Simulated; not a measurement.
# How long does CCSD(T) take for C6H7BO?

C6H7BO (SMILES Bc1cccc(O)c1) has 15 atoms, and is taken here as neutral and with spin multiplicity 1. A run at the CCSD(T)/def2-SVP level (147 basis functions) needed 2.8 min, on 2 threads of an AMD EPYC (Zen 3). Every run below took under five minutes.

Neighbour distances include: C–O 1.36 Å, C–C 1.39 to 1.42 Å, B–C 1.54 Å, O–H 0.97 Å. Single points, run with an electronic-structure code. Each one ran with 2 threads of an AMD EPYC (Zen 3).
- MP2 (def2-TZVPP, 346 functions; 8 frozen orbitals): 59 s; energy −332.21695 hartree, correlation energy −1.27772 hartree
- CCSD(T) (def2-SVP, 147 functions; 8 frozen orbitals): 2.8 min; energy −331.70663 hartree, correlation energy −1.13666 hartree

No cost ratio is given, since the runs differ in settings.

Another geometry was used too. Neighbour distances include: C–O 1.36 Å, C–C 1.38 to 1.40 Å, B–C 1.55 Å, O–H 0.96 Å. Single point, computed with an electronic-structure code. Settings: def2-SVP (147 functions); no search from other starts. r²SCAN-D4 took 11 s on 2 threads of an AMD EPYC (Zen 3). Result: energy −332.46648 hartree, HOMO–LUMO gap 3.28 eV.

The CCSD(T)/def2-SVP run was launched with `dft run input.yaml --threads 2 --pin off --max-ram 5220MiB --events-out events.jsonl --progress --plain --runs-dir runs`.

Times are wall-clock times, each measured once on a shared host, where other jobs can slow it. The times of the program are those of a development build of December 2026. Unless noted, its times include a search for a lower state from other starts. The results hold for the settings shown, and need not be converged.
